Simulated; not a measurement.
The cost of calculations on InH3S3

InH3S3 (SMILES S[S][InH][SH]) has 7 atoms, and is taken here as neutral and with spin multiplicity 1. A run at the r²SCAN-D4/def2-SVP level (95 basis functions) needed 1.8 s, on 2 threads of an Arm Neoverse V2. Every run below took under ten seconds.

Neighbour distances: In–S 2.43 to 2.48 Å, S–S 2.04 Å, In–H 1.75 Å, S–H 1.33 to 1.34 Å. Single points, run with an electronic-structure code. Each one ran with 2 threads of an Arm Neoverse V2.

Method     Basis                    Energy (hartree)  HOMO–LUMO gap (eV)  Wall time  Notes
r²SCAN-D4  def2-SVP (95 functions)  −1386.17702       3.70                1.8 s      no search from other starts; core potential
HF         STO-3G (57 functions)    −6864.20902       –                   0.38 s

No ratio is drawn from the two times, since the runs differ in settings.

The r²SCAN-D4/def2-SVP run was launched with:
    dft run input.yaml --threads 2 --pin off --max-ram 5220MiB --events-out events.jsonl --progress --plain --runs-dir runs

Each time is the wall time of a single run on a host shared with other jobs, which makes it rough. The times of the program are those of a development build of December 2026. Unless noted, its times include a search for a lower state from other starts. Results belong to these settings; their convergence is not shown here.
